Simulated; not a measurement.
What PBE and CCSDT(Q) cost for AlP2H

AlP2H has 4 atoms, and is taken here as neutral and with spin multiplicity 5, which need not be its ground state. A run at the CCSDT(Q)/cc-pVDZ level (59 basis functions) finished in 4.8 min, on 1 thread of an Arm Neoverse V1. Every run below took under five minutes.

Neighbour distances: Al–P 2.19 to 2.24 Å, P–H 1.44 Å. Single points, run with an electronic-structure code. Settings: cc-pVDZ (59 functions). Each one ran with 1 thread of an Arm Neoverse V1.

Method    Energy (hartree)  Correlation energy (hartree)  Dipole (D)  Wall time  Notes
PBE       −925.11108        –                             –           11 s       unrestricted
r²SCAN    −925.48533        –                             1.19        31 s       unrestricted; also forces
HF        −923.86595        –                             –           5.0 s      unrestricted
B3LYP     −925.61559        –                             –           11 s       unrestricted
r²SCAN0   −925.47788        –                             –           20 s       unrestricted
ωB97X-V   −925.39787        –                             –           23 s       unrestricted
B2PLYP    −925.17611        –                             –           10 s       15 frozen orbitals; unrestricted
MP2       −924.08120        −0.22388                      –           7.0 s      15 frozen orbitals; restricted open-shell; also forces
RPA@PBE   −924.27446        −0.43772                      –           19 s       15 frozen orbitals; unrestricted
CCSD(T)   −924.13550        −0.26955                      –           50 s       15 frozen orbitals; unrestricted; also forces
CCSDT(Q)  −924.13833        −0.27238                      –           4.8 min    15 frozen orbitals; unrestricted

No ratio to PBE is drawn for the higher levels, because of different settings or searches for a lower state. CCSDT(Q) lies 2.83 millihartree below CCSD(T). The T1 diagnostic reaches 0.079, so coupled cluster is less dependable here than usual.

The CCSDT(Q) run was launched with:
    dft run in.yaml --threads 1 --pin off --events-out ev --progress --plain --max-ram 2393MiB

Each time is the wall time of a single run on a shared host, where other jobs can slow it. The program was a development build of December 2026, and later builds may differ in speed. Unless noted, its times include a search for a lower state from other starts. Results belong to these settings; their convergence is not shown here.
